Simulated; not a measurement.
# Timings for SiBr: PBE, CCSDT(Q) and more

SiBr has 2 atoms, and is taken here with a charge of −1 and with spin multiplicity 5, which need not be its ground state. A run at the CCSDT(Q)/aug-cc-pVDZ level (63 basis functions) finished in 62 s, on 1 thread of an Arm Neoverse V1.

Neighbour distances: Si–Br 2.43 Å. Single points, computed with an electronic-structure code. Settings: aug-cc-pVDZ (63 functions); unrestricted. Each run used 1 thread of an Arm Neoverse V1.

| Method | Energy (hartree) | Correlation energy (hartree) | Wall time | Notes |
| --- | --- | --- | --- | --- |
| PBE | −2862.96411 | – | 13 s |  |
| revPBE | −2863.22047 | – | 14 s |  |
| B97M-V | −2862.95208 | – | 65 s |  |
| r²SCAN | −2863.45914 | – | 13 s |  |
| HF | −2861.22140 | – | 7.5 s |  |
| B3LYP | −2863.53313 | – | 6.5 s |  |
| PBE0 | −2863.07688 | – | 7.0 s |  |
| ωB97M-V | −2863.31656 | – | 26 s |  |
| B2PLYP | −2862.92995 | – | 11 s | 19 frozen orbitals |
| RPA@PBE | −2861.51819 | −0.32314 | 15 s | 19 frozen orbitals |
| CCSD(T) | −2861.42474 | −0.20334 | 25 s | 19 frozen orbitals |
| CCSDT(Q) | −2861.42643 | −0.20503 | 62 s | 19 frozen orbitals |

No ratio to PBE is drawn for the higher levels, because of searches for a lower state. The highest filled level lies above zero in at least one run, where the extra charge is then held only by the finite basis. CCSDT(Q) lies 1.69 millihartree below CCSD(T).

The CCSDT(Q) run was launched with `dft run in.yaml --threads 1 --pin off --events-out ev --progress --plain --max-ram 2393MiB`.

Each time is the wall time of a single run on a shared host, where other jobs can slow it. The times of the program are those of a development build of December 2026. Unless noted, its times include a search for a lower state from other starts. Results belong to these settings; their convergence is not shown here.
